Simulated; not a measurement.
C4H5F3O2: results and run times by method

C4H5F3O2 has 14 atoms, and is taken here as neutral and with spin multiplicity 1. A run at the CCSD(T)/def2-TZVPP level finished in 10 s, on one NVIDIA H100 GPU and 4 threads of an AMD EPYC 7R13 (Zen 3).

Neighbour distances: C–F 1.32 to 1.34 Å, C–O 1.24 to 1.26 Å, C–C 1.40 to 1.54 Å, C–H 1.09 to 1.32 Å. No bond of normal length joins C2F3O2 and C2H5, which come within 1.29 Å. The geometry comes from a search for a transition state. Single points, run with an electronic-structure code. Settings: def2-TZVPP.

Method     Energy (hartree)  Dipole (D)  Wall time  Hardware                                                Notes
LDA        −601.24810        3.38        1.7 s      8 threads, Intel Xeon Platinum 8488C (Sapphire Rapids)  also forces
PBE-D4     −604.99754        3.31        2.3 s      8 threads, Intel Xeon Platinum 8488C (Sapphire Rapids)  also forces
B97M-V     −605.46024        3.55        6.0 s      8 threads, Intel Xeon Platinum 8488C (Sapphire Rapids)  also forces
r²SCAN-D4  −605.33697        3.50        3.2 s      8 threads, Intel Xeon Platinum 8488C (Sapphire Rapids)  also forces
B3LYP-D4   −605.62689        3.67        4.0 s      8 threads, Intel Xeon Platinum 8488C (Sapphire Rapids)  also forces
PBE0-D4    −604.99071        3.67        4.6 s      8 threads, Intel Xeon Platinum 8488C (Sapphire Rapids)  also forces
ωB97M-V    −605.43319        3.79        7.6 s      8 threads, Intel Xeon Platinum 8488C (Sapphire Rapids)  also forces
PBE-QIDH   −604.89327        –           5.8 s      8 threads, Intel Xeon Platinum 8488C (Sapphire Rapids)
MP2        −604.46939        –           4.8 s      8 threads, Intel Xeon Platinum 8488C (Sapphire Rapids)
CCSD(T)    −604.56402        –           10 s       1 × NVIDIA H100 + 4 threads, AMD EPYC 7R13 (Zen 3)

At the same numerical settings on the same kind of machine, r²SCAN-D4 took about 1.4 times as long as PBE-D4, and ωB97M-V about 3.3 times. No ratio to PBE-D4 is drawn for PBE-QIDH, MP2 or CCSD(T), since the runs differ in hardware or settings.

The MP2 run was launched with:
    dft run input.yaml --threads 8 --pin off --max-ram 18432MiB --backend cpu --events-out ev --progress --plain --runs-dir out

Times are wall-clock times, each measured once on a shared host, where other jobs can slow it. Other jobs may have used the GPU too. The times of the program are those of a development build of December 2026. Unless noted, its times include a search for a lower state from other starts. Results belong to these settings; their convergence is not shown here.
